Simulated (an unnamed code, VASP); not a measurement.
# ZnGeO3: results and run times by method

The system is a crystal of composition ZnGeO3. A run at the HSE06 level (10 atoms, 4×4×4 k mesh) took 63 s in the unnamed code, on one NVIDIA H100 GPU and 2 threads of an AMD EPYC 7R13 (Zen 3).

Cell: 10 atoms, space group R3c, edges of 5.226 Å, angles of 57.4°, 9.48 Å³ per atom. Single points with forces, stress and bands on a path, computed with the unnamed code. Settings: no spin polarisation.
- PBE (plane waves to 420 eV with PAW; 6×6×6 mesh): 9.3 s on 2 threads of an Arm Neoverse V2; gap 1.83 eV, pressure 9.7 GPa, largest force 0.115 eV/Å
- r²SCAN (plane waves to 500 eV with PAW; 6×6×6 mesh): 14 s on 2 threads of an AMD EPYC 7R13 (Zen 3); gap 2.46 eV, pressure 0.0 GPa, largest force 0.005 eV/Å
- HSE06 (plane waves to 420 eV with PAW; 4×4×4 mesh): 63 s on one NVIDIA H100 GPU and 2 threads of an AMD EPYC 7R13 (Zen 3); gap 3.68 eV, pressure −0.4 GPa, largest force 0.100 eV/Å
- PBE0 (plane waves to 420 eV with PAW; 4×4×4 mesh; also fields on a grid): 54 s on one NVIDIA H100 GPU and 2 threads of an AMD EPYC 7R13 (Zen 3); gap 4.40 eV, pressure −0.6 GPa, largest force 0.094 eV/Å

No ratio to PBE is drawn for r²SCAN, HSE06 or PBE0, since the runs differ in hardware and settings.

Starting cell: 10 atoms, space group R3c, edges of 5.240 Å, angles of 57.3°, 9.55 Å³ per atom. Relaxation of cell and atoms, computed with VASP 6.6.1. Settings: plane waves to 660 eV with PAW (Ge_d, O, Zn); a 6×6×6 k mesh; no spin polarisation; r²SCAN+rVV10 with 1 MPI rank on an Intel Xeon (Emerald Rapids). Result: relaxed volume 9.45 Å³/atom, gap 2.46 eV.

Each step of the r²SCAN+rVV10 run was launched with `mpirun -np 1 vasp_std > vasp.out`.

Times are wall-clock times, each measured once on a shared host, where other jobs can slow it. Other jobs may have used the GPU too. The times of the unnamed code are those of a development build of December 2026. Gaps are read on the k mesh, which can miss the band edges. Results belong to these settings; their convergence is not shown here.
